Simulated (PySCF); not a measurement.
# How long does PBE0 take for C7H13Al?

C7H13Al (SMILES C1C[CH]([AlH][CH]2CC2)C1) has 21 atoms, and is taken here as neutral and with spin multiplicity 1. An NMR calculation at the PBE0/pcSseg-1 level (208 basis functions) needed 21 s in PySCF, on 1 thread of an AMD EPYC 9R45 (Zen 5). Every run below took under a minute.

Neighbour distances: Al–C 1.94 to 1.97 Å, C–C 1.48 to 1.56 Å, Al–H 1.60 Å, C–H 1.09 to 1.11 Å. TDDFT calculation with polarisability, computed with PySCF 2.14.0 (with in-house routines). Settings: def2-SVPD (268 functions); density fitting; continuum solvent, acetone. CAM-B3LYP (6 singlets) took 39 s on 1 thread of an AMD EPYC 9R45 (Zen 5). Result: lowest singlet excitation 5.11 eV, HOMO–LUMO gap 8.49 eV.

The geometry is the same as above. NMR calculation, run with PySCF 2.14.0 (with in-house routines). Settings: pcSseg-1 (208 functions); density fitting; continuum solvent, water. PBE0 took 21 s on 1 thread of an AMD EPYC 9R45 (Zen 5). Result: mean C shielding 171.4 ppm, mean H shielding 29.75 ppm, HOMO–LUMO gap 6.29 eV.

Times are wall-clock times, each measured once on a shared host, where other jobs can slow it. Results belong to these settings; their convergence is not shown here.
